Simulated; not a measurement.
# How long does HSE06 take for In16P16O?

The system is a supercell of composition In16P16O. A run at the HSE06 level (33 atoms, 1×1×1 shifted k mesh) needed 34 s, on one NVIDIA H100 GPU and 2 threads of an AMD EPYC 7R13 (Zen 3). Every run below took under a minute.

Cell: 33 atoms, edges of 10.232 Å, angles of 109.5°, 24.99 Å³ per atom. Single points with forces, computed with an electronic-structure code. Settings: no spin polarisation. Each run used one NVIDIA H100 GPU and 2 threads of an AMD EPYC 7R13 (Zen 3).

| Method | Basis | k mesh | Gap (eV) | Largest force (eV/Å) | Wall time |
| --- | --- | --- | --- | --- | --- |
| LDA | PAW, 420 eV | 1×1×1 shifted | 0.07 | 0.299 | 13 s |
| PBE | PAW, 420 eV | 2×2×2 shifted | 0.01 | 0.194 | 22 s |
| r²SCAN | PAW, 500 eV | 1×1×1 shifted | 0.10 | 0.164 | 22 s |
| HSE06 | PAW, 420 eV | 1×1×1 shifted | 0.42 | 0.367 | 34 s |

No ratio to PBE is drawn for r²SCAN or HSE06, since the runs differ in settings. The gap is 0.35 eV wider with HSE06 than with LDA. At one k point in this cell, the results of HSE06 may be off.

Times are wall-clock times, each measured once on a host shared with other jobs, which makes it rough. Other jobs may have used the GPU too. The times of the program are those of a development build of December 2026. Gaps lie between the cell's highest filled and lowest empty level on the k mesh. The 1×1×1 mesh is coarse, and a denser one would cost more. Results belong to these settings; their convergence is not shown here.
